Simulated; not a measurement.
The cost of calculations on CH3ClS2W

CH3ClS2W has 8 atoms, and is taken here as neutral and with spin multiplicity 1. A run at the CCSD(T)/def2-SVP level (115 basis functions) took 13 s, on 2 threads of an Intel Xeon 6975P-C (Granite Rapids). Every run below took under a minute.

Neighbour distances include: W–Cl 2.26 Å, W–S 2.30 to 2.37 Å, W–C 1.87 Å, S–S 2.09 Å. Single points, computed with an electronic-structure code. Settings: core potential. Each one ran with 2 threads of an Intel Xeon 6975P-C (Granite Rapids).

Method   Basis                       Energy (hartree)  Correlation energy (hartree)  Wall time  Notes
MP2      def2-TZVPP (255 functions)  −1361.88565       −1.23118                      8.7 s      16 frozen orbitals
CCSD(T)  def2-SVP (115 functions)    −1361.09984       −0.96342                      13 s       16 frozen orbitals

No cost ratio is given, since the runs differ in settings.

The CCSD(T)/def2-SVP run was launched with:
    dft run input.yaml --threads 2 --pin off --max-ram 5220MiB --events-out events.jsonl --progress --plain --runs-dir runs

Each time is the wall time of a single run on a shared host, where other jobs can slow it. The times of the program are those of a development build of December 2026. Unless noted, its times include a search for a lower state from other starts. The results hold for the settings shown, and need not be converged.
